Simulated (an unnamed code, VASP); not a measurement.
# The cost of calculations on Al3BP4

The system is a crystal of composition Al3BP4. A run at the HSE06 level (8 atoms, 4×4×4 k mesh) needed 3.5 min in the unnamed code, on 4 threads of an Intel Xeon at 2.5 GHz (Skylake/Cascade Lake).

Cell: 8 atoms, space group I-42m, edges of 6.410 Å, angles of 131.6°, 131.6° and 70.9°, 18.05 Å³ per atom. Single points with forces, stress and bands on a path, run with the unnamed code. Settings: no spin polarisation. Hardware for each run: 4 threads of an Intel Xeon at 2.5 GHz (Skylake/Cascade Lake).

| Method | Basis | k mesh | Gap (eV) | Pressure (GPa) | Largest force (eV/Å) | Wall time | Notes |
| --- | --- | --- | --- | --- | --- | --- | --- |
| PBE | PAW, 420 eV | 8×8×8 | 1.12 | 1.2 | 0.129 | 16 s | also fields on a grid |
| r²SCAN | PAW, 500 eV | 8×8×8 | 1.41 | 0.0 | 0.004 | 24 s |  |
| HSE06 | PAW, 420 eV | 4×4×4 | 1.80 | −0.5 | 0.093 | 3.5 min | also fields on a grid |
| PBE0 | PAW, 420 eV | 4×4×4 | 2.47 | −0.6 | 0.084 | 3.5 min | also fields on a grid |

No ratio to PBE is drawn for r²SCAN, HSE06 or PBE0, since the runs differ in settings.

Starting cell: 8 atoms, space group I-42m, edges of 6.435 Å, angles of 131.5°, 131.5° and 71°, 18.28 Å³ per atom. Relaxation of cell and atoms, run with VASP 6.6.1. Settings: plane waves to 550 eV with PAW (Al, B, P); a 6×6×6 k mesh; no spin polarisation; r²SCAN. Result: relaxed volume 17.99 Å³/atom, gap 1.41 eV.

r²SCAN includes a first relaxation with PBE.

The HSE06 run was launched with `dft run input.yaml --threads 4 --pin off --max-ram 6451MiB --backend cpu --events-out ev --progress --plain --runs-dir out`.

Times are wall-clock times, each measured once on a host shared with other jobs, which makes it rough. The times of the unnamed code are those of a development build of December 2026. Gaps are read on the k mesh, which can miss the band edges. Results belong to these settings; their convergence is not shown here.
